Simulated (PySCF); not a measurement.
# How long does PBE0 take for C5H5?

C5H5 (SMILES [C-]1=CCC=C1) has 10 atoms, and is taken here with a charge of −1 and with spin multiplicity 1. A run at the PBE0-D3(BJ)/def2-TZVPD level (230 basis functions) took 8.7 s in PySCF, on 1 thread of an Arm Neoverse V1. Every run below took under a minute.

Neighbour distances: C–C 1.36 to 1.52 Å, C–H 1.10 to 1.11 Å. Single points, run with PySCF 2.14.0 (with in-house routines). Settings: density fitting. Hardware for each run: 1 thread of an Arm Neoverse V1.
- PBE0-D3(BJ) (def2-TZVPD, 230 functions): 8.7 s; energy −193.28206 hartree, HOMO–LUMO gap 3.59 eV
- TPSSh-D3(BJ) (ma-def2-TZVP, 205 functions): 20 s; energy −193.53977 hartree, HOMO–LUMO gap 2.22 eV
- ωB97X-D3(BJ) (ma-def2-TZVP, 205 functions): 7.8 s; energy −193.61033 hartree, HOMO–LUMO gap 6.36 eV

No ratio to PBE0-D3(BJ)/def2-TZVPD is drawn for TPSSh-D3(BJ)/ma-def2-TZVP or ωB97X-D3(BJ)/ma-def2-TZVP, since the runs differ in settings. The highest filled level lies above zero in at least one run, where the extra charge is then held only by the finite basis.

Times are wall-clock times, each measured once on a shared host, where other jobs can slow it. The results hold for the settings shown, and need not be converged.
